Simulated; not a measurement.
What PBE and RPA@PBE cost for CHBSi

CHBSi has 4 atoms, and is taken here with a charge of +1 and with spin multiplicity 2. A run at the RPA@PBE/cc-pVDZ level (51 basis functions) needed 12 s, on 1 thread of an Arm Neoverse V1. Every run below took under a minute.

Neighbour distances: Si–C 1.68 Å, B–Si 1.86 Å, C–H 1.08 Å. Single points, computed with an electronic-structure code. Settings: cc-pVDZ (51 functions); unrestricted. Hardware for each run: 1 thread of an Arm Neoverse V1.

Method    Energy (hartree)  Correlation energy (hartree)  Wall time  Notes
PBE       −352.21968        –                             11 s
r²SCAN    −352.39523        –                             18 s
HF        −351.55991        –                             3.6 s
B3LYP     −352.47183        –                             11 s
PBE0      −352.24588        –                             13 s
ωB97M-V   −352.39627        –                             32 s
PBE-QIDH  −352.11460        –                             16 s       7 frozen orbitals
RPA@PBE   −351.93817        −0.46051                      12 s       7 frozen orbitals

No ratio to PBE is drawn for the higher levels, because of searches for a lower state. ⟨S²⟩ of the unrestricted determinant reaches 2.42, against 0.75 for a pure spin state.

The RPA@PBE run was launched with:
    dft run in.yaml --threads 1 --pin off --events-out ev --progress --plain --max-ram 2393MiB

Each time is the wall time of a single run on a shared host, where other jobs can slow it. The program was a development build of December 2026, and later builds may differ in speed. Unless noted, its times include a search for a lower state from other starts. The results hold for the settings shown, and need not be converged.
